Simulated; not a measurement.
# Timings for Pt3Cd: PBE and r²SCAN

The system is a crystal of composition Pt3Cd. A relaxation of cell and atoms at the r²SCAN level (4 atoms, 10×10×16 k mesh) needed 2.8 min, on 4 threads of an Arm Neoverse V1.

Starting cell: 4 atoms, space group Cmmm, edges of 4.920, 4.920 and 2.840 Å, angles of 90°, 90° and 107.6°, 16.39 Å³ per atom. Relaxations of cell and atoms, run with an electronic-structure code. Settings: a 10×10×16 k mesh; no spin polarisation.
- PBE (plane waves to 420 eV with PAW): 8.0 min on 1 thread of an Intel Xeon at 2.5 GHz (Skylake/Cascade Lake); relaxed volume 16.40 Å³/atom, no gap
- r²SCAN (plane waves to 500 eV with PAW): 2.8 min on 4 threads of an Arm Neoverse V1; relaxed volume 16.00 Å³/atom, no gap

No cost ratio is given, since the runs differ in hardware and settings.

The r²SCAN run was launched with `dft run input.yaml --threads 4 --pin off --max-ram 8192MiB --backend cpu --events-out ev --progress --plain --runs-dir out`.

Times are wall-clock times, each measured once on a host shared with other jobs, which makes it rough. The times of the program are those of a development build of December 2026. The results hold for the settings shown, and need not be converged.
